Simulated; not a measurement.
# What r²SCAN and CCSD(T) cost for C6H10F2

C6H10F2 (SMILES CC1(F)CCC(F)C1) has 18 atoms, and is taken here as neutral and with spin multiplicity 1. A run at the CCSD(T)/def2-SVP level (162 basis functions) finished in 76 s, on 4 threads of an Arm Neoverse V1.

Neighbour distances: C–F 1.40 to 1.41 Å, C–C 1.52 to 1.55 Å, C–H 1.10 Å. Single points, computed with an electronic-structure code. Each one ran with 4 threads of an Arm Neoverse V1.
- MP2 (def2-TZVPP, 388 functions; 8 frozen orbitals): 14 s; energy −433.60523 hartree, correlation energy −1.51526 hartree
- CCSD(T) (def2-SVP, 162 functions; 8 frozen orbitals): 76 s; energy −432.89733 hartree, correlation energy −1.31040 hartree

No cost ratio is given, since the runs differ in settings.

Another geometry was used too. Neighbour distances: C–F 1.39 to 1.40 Å, C–C 1.52 to 1.54 Å, C–H 1.09 Å. Single point, computed with an electronic-structure code. Settings: def2-SVP (162 functions); no search from other starts. r²SCAN-D4 took 2.6 s on 4 threads of an Arm Neoverse V1. Result: energy −433.80073 hartree.

The CCSD(T)/def2-SVP run was launched with `dft run input.yaml --threads 4 --pin off --max-ram 7830MiB --events-out events.jsonl --progress --plain --runs-dir runs`.

Times are wall-clock times, each measured once on a host shared with other jobs, which makes it rough. The times of the program are those of a development build of December 2026. Unless noted, its times include a search for a lower state from other starts. The results hold for the settings shown, and need not be converged.
